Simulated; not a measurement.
# What PBE and CCSD(T) cost for CH5AlFNS

CH5AlFNS (SMILES FC[NH][AlH][SH]) has 10 atoms, and is taken here as neutral and with spin multiplicity 1. A run at the CCSD(T)/def2-TZVPP level (247 basis functions) finished in 2.1 min, on 4 threads of an Arm Neoverse V1. Every run below took under five minutes.

Neighbour distances include: Al–S 2.18 Å, Al–N 1.78 Å, C–F 1.40 Å, C–N 1.41 Å. Single points, run with an electronic-structure code. Hardware for each run: 4 threads of an Arm Neoverse V1.

| Method | Basis | Energy (hartree) | Correlation energy (hartree) | HOMO–LUMO gap (eV) | Dipole (D) | Wall time | Notes |
| --- | --- | --- | --- | --- | --- | --- | --- |
| PBE-D4 | def2-TZVPP (247 functions) | −835.99205 | – | 4.96 | 1.51 | 2.3 s | also forces |
| r²SCAN-D4 | def2-TZVPP (247 functions) | −836.36306 | – | 5.56 | 1.57 | 4.5 s | also forces |
| PBE0-D4 | def2-TZVPP (247 functions) | −836.05554 | – | 6.98 | – | 2.8 s |  |
| ωB97M-V | def2-TZVPP (247 functions) | −836.40571 | – | 10.82 | 1.60 | 11 s | also forces |
| ωB97X-V | def2-TZVPP (247 functions) | −836.34870 | – | 11.23 | – | 7.5 s |  |
| B2PLYP | def2-TZVPP (247 functions) | −836.13567 | – | – | – | 5.0 s | 13 frozen orbitals |
| MP2 | def2-QZVPP (461 functions) | −835.28296 | −0.95544 | – | – | 18 s | 13 frozen orbitals |
| CCSD(T) | def2-TZVPP (247 functions) | −835.26055 | −0.96030 | – | – | 2.1 min | 13 frozen orbitals |

On like hardware and at like settings, r²SCAN-D4/def2-TZVPP took about 1.9 times as long as PBE-D4/def2-TZVPP, and ωB97M-V/def2-TZVPP about 4.8 times. No ratio to PBE-D4/def2-TZVPP is drawn for the other higher levels, since the runs differ in settings.

The CCSD(T)/def2-TZVPP run was launched with `dft run in.yaml --threads 4 --pin off --events-out ev --progress --plain --max-ram 10444MiB`.

Each time is the wall time of a single run on a host shared with other jobs, which makes it rough. The program was a development build of December 2026, and later builds may differ in speed. Unless noted, its times include a search for a lower state from other starts. The results hold for the settings shown, and need not be converged.
